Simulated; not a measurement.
# What PBE and PBE0 cost for C7H21ClP2Pt

C7H21ClP2Pt has 32 atoms, and is taken here with a charge of −1 and with spin multiplicity 2. A run at the PBE0-D4/def2-SVP level (289 basis functions) took 32 s, on 6 threads of an Intel Xeon at 2.7 GHz. Every run below took under a minute.

Neighbour distances include: Pt–Cl 2.46 Å, Pt–P 2.30 Å, Pt–C 2.05 Å, C–P 1.82 to 1.83 Å. Single points, computed with an electronic-structure code. Settings: def2-SVP (289 functions); unrestricted; no search from other starts; core potential. Each one ran with 6 threads of an Intel Xeon at 2.7 GHz.

| Method | Energy (hartree) | Wall time | Notes |
| --- | --- | --- | --- |
| PBE-D4 | −1540.35471 | 13 s | started from an earlier run |
| r²SCAN-D4 | −1541.00190 | 20 s | started from an earlier run |
| PBE0-D4 | −1540.46177 | 32 s |  |

No ratio to PBE-D4 is drawn for r²SCAN-D4 or PBE0-D4, because of different settings or a start from an earlier run. The highest filled level lies above zero in at least one run, where the extra charge is then held only by the finite basis.

The PBE0-D4 run was launched with `dft run in.yaml --threads 6 --pin off --events-out ev --progress --plain --max-ram 7833MiB`.

Each time is the wall time of a single run on a host shared with other jobs, which makes it rough. The times of the program are those of a development build of December 2026. The results hold for the settings shown, and need not be converged.
